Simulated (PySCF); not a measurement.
# How long does PBE0 take for C4H10F2Si?

C4H10F2Si (SMILES C[Si](C)(C)C(F)F) has 17 atoms, and is taken here as neutral and with spin multiplicity 1. An NMR calculation at the PBE0/pcSseg-2 level (399 basis functions) finished in 3.4 min in PySCF, on 2 threads of an Intel Xeon at 2.5 GHz. Every run below took under five minutes.

Neighbour distances: Si–C 1.87 to 1.92 Å, C–F 1.37 Å, C–H 1.09 to 1.10 Å. NMR calculations, run with PySCF 2.14.0 (with in-house routines). Settings: pcSseg-2 (399 functions); density fitting. Hardware for each run: 2 threads of an Intel Xeon at 2.5 GHz.
- KT3: 3.3 min; mean C shielding 154.0 ppm, mean H shielding 30.89 ppm, HOMO–LUMO gap 6.20 eV
- B97-2: 3.0 min; mean C shielding 156.4 ppm, mean H shielding 30.92 ppm, HOMO–LUMO gap 8.19 eV
- PBE0 (also field gradients and fields on a grid): 3.4 min; mean C shielding 156.9 ppm, mean H shielding 30.81 ppm, HOMO–LUMO gap 8.41 eV
- ωB97X-D: 3.6 min; mean C shielding 157.2 ppm, mean H shielding 30.92 ppm, HOMO–LUMO gap 11.98 eV

At the same numerical settings on the same kind of machine, ωB97X-D took about 1.1 times as long as KT3. No ratio to KT3 is drawn for PBE0, since the runs differ in settings.

Each time is the wall time of a single run on a host shared with other jobs, which makes it rough. The results hold for the settings shown, and need not be converged.
